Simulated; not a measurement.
C3H4FN at 11 levels of theory: results, times and hardware

C3H4FN (SMILES C=NC(=C)F) has 9 atoms, and is taken here as neutral and with spin multiplicity 1. A run at the CCSD(T)/def2-TZVPP level (211 basis functions) finished in 98 s, on 2 threads of an Intel Xeon Platinum 8259CL (Cascade Lake). Every run below took under five minutes.

Neighbour distances: C–F 1.35 Å, C–N 1.27 to 1.37 Å, C–C 1.33 Å, C–H 1.08 to 1.09 Å. Single points, computed with an electronic-structure code. Each run used 2 threads of an Intel Xeon Platinum 8259CL (Cascade Lake).

Method     Basis                       Energy (hartree)  Correlation energy (hartree)  HOMO–LUMO gap (eV)  Dipole (D)  Wall time  Notes
LDA        def2-TZVPP (211 functions)  −269.22416        –                             3.75                –           2.0 s
revPBE-D4  def2-TZVPP (211 functions)  −271.32147        –                             3.79                –           2.3 s
B97M-V     def2-TZVPP (211 functions)  −271.34012        –                             4.19                –           11 s
r²SCAN-D4  def2-TZVPP (211 functions)  −271.24079        –                             4.10                0.54        6.0 s      also forces
BHLYP-D4   def2-TZVPP (211 functions)  −271.24381        –                             7.81                –           4.9 s
HSE06-D4   def2-TZVPP (211 functions)  −271.07013        –                             5.03                –           4.0 s
PBE0-D4    def2-TZVPP (211 functions)  −271.08364        –                             5.80                –           4.5 s
PBE-QIDH   def2-TZVPP (211 functions)  −271.03448        –                             –                   –           8.5 s      5 frozen orbitals
MP2        def2-QZVPP (405 functions)  −270.88183        −0.98891                      –                   –           25 s       5 frozen orbitals
RPA@PBE    def2-TZVPP (211 functions)  −271.27727        −1.45284                      –                   –           6.5 s      5 frozen orbitals
CCSD(T)    def2-TZVPP (211 functions)  −270.86716        −0.98606                      –                   –           98 s       5 frozen orbitals

With matching settings and hardware, PBE-QIDH/def2-TZVPP took about 4.2 times as long as LDA/def2-TZVPP, RPA@PBE/def2-TZVPP about 3.2 times and CCSD(T)/def2-TZVPP about 49 times. No ratio to LDA/def2-TZVPP is drawn for r²SCAN-D4/def2-TZVPP or MP2/def2-QZVPP, since the runs differ in settings.

The CCSD(T)/def2-TZVPP run was launched with:
    dft run in.yaml --threads 2 --pin off --events-out ev --progress --plain --max-ram 4352MiB

Each time is the wall time of a single run on a host shared with other jobs, which makes it rough. The times of the program are those of a development build of December 2026. Unless noted, its times include a search for a lower state from other starts. The results hold for the settings shown, and need not be converged.
